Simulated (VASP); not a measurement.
What PBE and r²SCAN cost for Zn2Te3O8

The system is a periodic cell of composition Zn2Te3O8. A run at the r²SCAN level (26 atoms, 4×4×2 k mesh) took 6.4 min in VASP, on one NVIDIA H100 GPU and 4 MPI ranks on an AMD EPYC 7R13 (Zen 3). Every run below took under ten minutes.

Cell: 26 atoms, space group C2/c, edges of 6.830, 6.830 and 11.797 Å, angles of 98.9°, 98.9° and 44.7°, 14.67 Å³ per atom. Single points with forces, stress and field gradients, computed with VASP 6.6.1. Settings: a 4×4×2 k mesh; no spin polarisation.

Method  Basis                    Gap (eV)  Pressure (GPa)  Largest force (eV/Å)  Wall time  Hardware
PBE     PAW (O, Te, Zn), 520 eV  3.43      5.9             0.904                 5.2 min    1 × NVIDIA H100 + 1 MPI rank, AMD EPYC 7R13 (Zen 3)
r²SCAN  PAW (O, Te, Zn), 580 eV  3.86      0.1             0.025                 6.4 min    1 × NVIDIA H100 + 4 MPI ranks, AMD EPYC 7R13 (Zen 3)

No cost ratio is given, since the runs differ in hardware and settings. The time of r²SCAN includes a first step with PBE, which took 2.3 min. A busy host probably lengthened the runs of PBE and r²SCAN.

Each step of the r²SCAN run was launched with:
    mpirun -np 4 vasp_std > vasp.out

Each time is the wall time of a single run on a shared host, where other jobs can slow it. Other jobs may have used the GPU too. Gaps are read on the k mesh, which can miss the band edges. The results hold for the settings shown, and need not be converged.
